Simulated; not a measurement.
# What r²SCAN and CCSD(T) cost for CH5NSSn

CH5NSSn (SMILES C[NH][Sn][SH]) has 9 atoms, and is taken here as neutral and with spin multiplicity 1. A run at the CCSD(T)/def2-SVP level (97 basis functions) finished in 7.5 s, on 2 threads of an Arm Neoverse V2. Every run below took under ten seconds.

Neighbour distances include: Sn–S 2.47 Å, Sn–N 2.03 Å, C–N 1.44 Å, S–H 1.35 Å. Single points, run with an electronic-structure code. Settings: core potential. Each run used 2 threads of an Arm Neoverse V2.

| Method | Basis | Energy (hartree) | Correlation energy (hartree) | Wall time | Notes |
| --- | --- | --- | --- | --- | --- |
| MP2 | def2-TZVPP (224 functions) | −707.08407 | −0.88069 | 4.8 s | 11 frozen orbitals |
| CCSD(T) | def2-SVP (97 functions) | −706.55453 | −0.60905 | 7.5 s | 11 frozen orbitals |

No cost ratio is given, since the runs differ in settings.

Another geometry was used too. Neighbour distances include: Sn–S 2.45 Å, Sn–N 2.04 Å, C–N 1.45 Å, S–H 1.33 Å. Single point, run with an electronic-structure code. Settings: def2-SVP (97 functions); no search from other starts; core potential. r²SCAN-D4 took 1.5 s on 2 threads of an Arm Neoverse V2. Result: energy −708.19820 hartree, HOMO–LUMO gap 3.25 eV.

The CCSD(T)/def2-SVP run was launched with `dft run input.yaml --threads 2 --pin off --max-ram 5220MiB --events-out events.jsonl --progress --plain --runs-dir runs`.

Each time is the wall time of a single run on a shared host, where other jobs can slow it. The program was a development build of December 2026, and later builds may differ in speed. Unless noted, its times include a search for a lower state from other starts. Results belong to these settings; their convergence is not shown here.
